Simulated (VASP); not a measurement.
Li2RhO2: results and run times by method

The system is a crystal of composition Li2RhO2. A run at the r²SCAN+SOC level (5 atoms, 6×6×6 k mesh) finished in 35 min in VASP, with 4 MPI ranks on an AMD EPYC 9R45 (Zen 5).

Cell: 5 atoms, space group Immm, edges of 2.924, 3.676 and 5.162 Å, angles of 69.1°, 73.5° and 90°, 9.88 Å³ per atom. Single point with forces, stress and populations, computed with VASP 6.6.1. Settings: plane waves to 830 eV with PAW (Li_sv, O, Rh_pv); a 6×6×6 k mesh; noncollinear spin. r²SCAN+SOC took 35 min with 4 MPI ranks on an AMD EPYC 9R45 (Zen 5). Result: pressure 13.3 GPa, largest force 1.357 eV/Å.

The forces show that the atoms are well away from equilibrium. The time of r²SCAN+SOC includes a first step with PBE, which took 3.4 min.

Another cell: 10 atoms, space group Immm, edges of 6.569, 3.828 and 5.195 Å, angles of 111.6°, 123.7° and 73.1°, 10.05 Å³ per atom. Single point with forces, stress, populations and fields on a grid, run with VASP 6.6.1. Settings: plane waves to 750 eV with PAW (Li_sv, O, Rh_pv); a 5×5×5 k mesh; spin-polarised; symmetry off. PBE+U (U = 2.35 eV on Rh) took 5.9 min with 4 MPI ranks on an Intel Xeon Platinum 8559C (Emerald Rapids). Result: gap 0.17 eV, pressure 13.3 GPa, largest force 2.695 eV/Å, net moment 2.00 μB.

The forces show that the atoms are well away from equilibrium.

Each step of the r²SCAN+SOC run was launched with:
    mpirun -np 4 vasp_ncl > vasp.out

Times are wall-clock times, each measured once on a host shared with other jobs, which makes it rough. Gaps are read on the k mesh, which can miss the band edges. Results belong to these settings; their convergence is not shown here.
